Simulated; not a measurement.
Ga3 at 11 levels of theory: results, times and hardware

Ga3 has 3 atoms, and is taken here with a charge of +1 and with spin multiplicity 3, which need not be its ground state. A run at the CCSDT(Q)/cc-pVTZ level (129 basis functions) took 57 s, on one NVIDIA H100 GPU and 2 threads of an AMD EPYC 7R13 (Zen 3). Every run below took under a minute.

Neighbour distances: Ga–Ga 2.57 Å. Single points, computed with an electronic-structure code. Settings: cc-pVTZ (129 functions).

Method    Energy (hartree)  Correlation energy (hartree)  Wall time  Hardware                                            Notes
PBE       −5773.54651       –                             13 s       1 × NVIDIA H100 + 2 threads, AMD EPYC 7R13 (Zen 3)  unrestricted
B97M-V    −5773.29507       –                             14 s       1 × NVIDIA H100 + 2 threads, AMD EPYC 7R13 (Zen 3)  unrestricted
r²SCAN    −5774.36893       –                             13 s       1 × NVIDIA H100 + 2 threads, AMD EPYC 7R13 (Zen 3)  unrestricted; also forces
HF        −5769.62645       –                             55 s       1 thread, AMD EPYC 7R13 (Zen 3)                     unrestricted
B3LYP     −5774.56569       –                             5.5 s      1 × NVIDIA H100 + 2 threads, AMD EPYC 7R13 (Zen 3)  unrestricted
PBE0      −5773.65328       –                             4.1 s      1 × NVIDIA H100 + 2 threads, AMD EPYC 7R13 (Zen 3)  unrestricted; also forces
ωB97M-V   −5774.09938       –                             5.5 s      1 × NVIDIA H100 + 2 threads, AMD EPYC 7R13 (Zen 3)  unrestricted; also forces
B2PLYP    −5773.17298       –                             3.2 s      1 × NVIDIA H100 + 2 threads, AMD EPYC 7R13 (Zen 3)  42 frozen orbitals; unrestricted
RPA@PBE   −5769.86878       −0.29740                      8.5 s      1 × NVIDIA H100 + 2 threads, AMD EPYC 7R13 (Zen 3)  42 frozen orbitals; unrestricted
CCSD(T)   −5769.80273       −0.18296                      26 s       1 × NVIDIA H100 + 2 threads, AMD EPYC 7R13 (Zen 3)  42 frozen orbitals; restricted open-shell; also forces
CCSDT(Q)  −5769.80540       −0.18564                      57 s       1 × NVIDIA H100 + 2 threads, AMD EPYC 7R13 (Zen 3)  42 frozen orbitals; restricted open-shell

No ratio to PBE is drawn for the higher levels, because of different settings or searches for a lower state. CCSDT(Q) lies 2.67 millihartree below CCSD(T).

The CCSDT(Q) run was launched with:
    dft run in.yaml --threads 2 --pin off --events-out ev --progress --plain --max-ram 24576MiB --backend cuda --devices 0, --max-vram 18GiB

Each time is the wall time of a single run on a host shared with other jobs, which makes it rough. Other jobs may have used the GPU too. The program was a development build of December 2026, and later builds may differ in speed. Unless noted, its times include a search for a lower state from other starts. The results hold for the settings shown, and need not be converged.
